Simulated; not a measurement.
# The cost of calculations on Li6O2

Li6O2 has 8 atoms, and is taken here as neutral and with spin multiplicity 1. A run at the CCSD(T)/def2-TZVPP level (176 basis functions) took 47 s, on 4 threads of an Arm Neoverse V2, building on an earlier run.

Neighbour distances: Li–O 1.63 to 1.81 Å, Li–Li 2.55 to 3.19 Å. Single points, computed with an electronic-structure code. Settings: no search from other starts. Each run used 4 threads of an Arm Neoverse V2.

| Method | Basis | Energy (hartree) | Correlation energy (hartree) | HOMO–LUMO gap (eV) | Wall time | Notes |
| --- | --- | --- | --- | --- | --- | --- |
| BLYP-D4 | def2-TZVP (146 functions) | −195.84274 | – | 0.56 | 1.2 s | started from an earlier run |
| PBE-D4 | def2-TZVP (146 functions) | −195.56406 | – | 0.61 | 1.1 s | started from an earlier run |
| B97M-V | def2-TZVP (146 functions) | −195.95192 | – | 0.60 | 5.5 s | started from an earlier run |
| r²SCAN-D4 | def2-TZVP (146 functions) | −195.74522 | – | 0.69 | 2.4 s | started from an earlier run |
| HF | 6-31G (72 functions) | −194.58803 | – | 3.23 | 0.30 s |  |
| B3LYP-D4 | def2-TZVP (146 functions) | −195.90824 | – | 1.16 | 1.6 s | started from an earlier run |
| HSE06-D4 | def2-TZVP (146 functions) | −195.55789 | – | 0.76 | 1.3 s | started from an earlier run |
| r²SCAN0-D4 | def2-TZVP (146 functions) | −195.70943 | – | 1.40 | 2.7 s | started from an earlier run |
| PBE-QIDH | def2-TZVP (146 functions) | −195.56356 | – | – | 2.6 s | 2 frozen orbitals; started from an earlier run |
| MP2 | def2-TZVP (146 functions) | −195.43750 | −0.76946 | – | 0.85 s | 2 frozen orbitals; started from an earlier run |
| RPA@PBE | def2-TZVP (146 functions) | −195.89652 | −1.27694 | – | 3.4 s | 2 frozen orbitals; started from an earlier run |
| CCSD(T) | def2-TZVPP (176 functions) | −195.49899 | −0.82936 | – | 47 s | 2 frozen orbitals; started from an earlier run |

No ratio to PBE-D4/def2-TZVP is drawn for the higher levels, because of different settings or a start from an earlier run.

The CCSD(T)/def2-TZVPP run was launched with `dft run in.yaml --threads 4 --pin off --events-out ev --progress --plain --max-ram 3916MiB`.

Times are wall-clock times, each measured once on a host shared with other jobs, which makes it rough. The times of the program are those of a development build of December 2026. Results belong to these settings; their convergence is not shown here.
